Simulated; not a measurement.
# How long does CCSD(T) take for Li4S?

Li4S has 5 atoms, and is taken here with a charge of −1 and with spin multiplicity 2. A run at the CCSD(T)/def2-TZVPD level (114 basis functions) needed 18 s, on 4 threads of an Arm Neoverse V2, building on an earlier run.

Neighbour distances: Li–S 2.09 to 2.21 Å, Li–Li 2.61 to 3.04 Å. Single points, run with an electronic-structure code. Settings: def2-TZVPD (114 functions); unrestricted. Hardware for each run: 4 threads of an Arm Neoverse V2.

| Method | Energy (hartree) | Correlation energy (hartree) | Wall time | Notes |
| --- | --- | --- | --- | --- |
| PBE-D4 | −428.13932 | – | 3.6 s | no search from other starts; started from an earlier run |
| r²SCAN-D4 | −428.34930 | – | 8.0 s | no search from other starts; started from an earlier run |
| PBE0-D4 | −428.18621 | – | 7.0 s |  |
| CCSD(T) | −427.85144 | −0.39235 | 18 s | 5 frozen orbitals; no search from other starts; started from an earlier run |

No ratio to PBE-D4 is drawn for r²SCAN-D4, PBE0-D4 or CCSD(T), because of different settings or a start from an earlier run. The highest filled level lies above zero in at least one run, where the extra charge is then held only by the finite basis. ⟨S²⟩ of the unrestricted determinant reaches 1.35, against 0.75 for a pure spin state. The T1 diagnostic reaches 0.076, so coupled cluster is less dependable here than usual.

The CCSD(T) run was launched with `dft run in.yaml --threads 4 --pin off --events-out ev --progress --plain --max-ram 3916MiB`.

Times are wall-clock times, each measured once on a shared host, where other jobs can slow it. The times of the program are those of a development build of December 2026. Unless noted, its times include a search for a lower state from other starts. Results belong to these settings; their convergence is not shown here.
